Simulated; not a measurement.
# The cost of calculations on AsSe2

AsSe2 has 3 atoms, and is taken here with a charge of −1 and with spin multiplicity 3, which need not be its ground state. A run at the PBE0-D4/def2-TZVPD level (168 basis functions) took 7.0 s, on 4 threads of an Arm Neoverse V1. Every run below took under ten seconds.

Neighbour distances: Se–Se 2.38 Å, As–Se 2.34 Å. Single points, computed with an electronic-structure code. Settings: def2-TZVPD (168 functions); unrestricted; no search from other starts. Each run used 4 threads of an Arm Neoverse V1.

| Method | Energy (hartree) | Wall time | Notes |
| --- | --- | --- | --- |
| PBE-D4 | −7038.00161 | 3.3 s | started from an earlier run |
| r²SCAN-D4 | −7039.01446 | 8.5 s | started from an earlier run |
| PBE0-D4 | −7038.20922 | 7.0 s |  |

No ratio to PBE-D4 is drawn for r²SCAN-D4 or PBE0-D4, because of different settings or a start from an earlier run. The highest filled level lies above zero in at least one run, where the extra charge is then held only by the finite basis.

The PBE0-D4 run was launched with `dft run in.yaml --threads 4 --pin off --events-out ev --progress --plain --max-ram 3916MiB`.

Each time is the wall time of a single run on a shared host, where other jobs can slow it. The times of the program are those of a development build of December 2026. The results hold for the settings shown, and need not be converged.
